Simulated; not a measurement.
CH3BOS: results and run times by method

CH3BOS has 7 atoms, and is taken here as neutral and with spin multiplicity 1. A run at the CCSD(T)/def2-TZVPP level (177 basis functions) finished in 17 s, on 2 threads of an Intel Xeon 6975P-C (Granite Rapids).

Neighbour distances include: C–S 1.79 Å, C–O 1.42 Å, B–O 1.29 Å, S–H 1.34 Å. Single points, computed with an electronic-structure code. Settings: def2-TZVPP (177 functions). Each run used 2 threads of an Intel Xeon 6975P-C (Granite Rapids).

Method     Energy (hartree)  Correlation energy (hartree)  HOMO–LUMO gap (eV)  Wall time  Notes
PBE-D4     −537.84746        –                             –                   1.4 s
r²SCAN-D4  −538.08055        –                             –                   2.4 s
B3LYP-D4   −538.22280        –                             –                   1.8 s
PBE0-D4    −537.88735        –                             5.98                1.8 s
ωB97M-V    −538.12159        –                             –                   5.5 s
CCSD(T)    −537.43705        −0.71736                      –                   17 s       8 frozen orbitals

At the same numerical settings on the same kind of machine, r²SCAN-D4 took about 1.7 times as long as PBE-D4, ωB97M-V about 3.8 times and CCSD(T) about 12 times.

The CCSD(T) run was launched with:
    dft run in.yaml --threads 2 --pin off --events-out ev --progress --plain --max-ram 4352MiB

Times are wall-clock times, each measured once on a host shared with other jobs, which makes it rough. The times of the program are those of a development build of December 2026. Unless noted, its times include a search for a lower state from other starts. The results hold for the settings shown, and need not be converged.
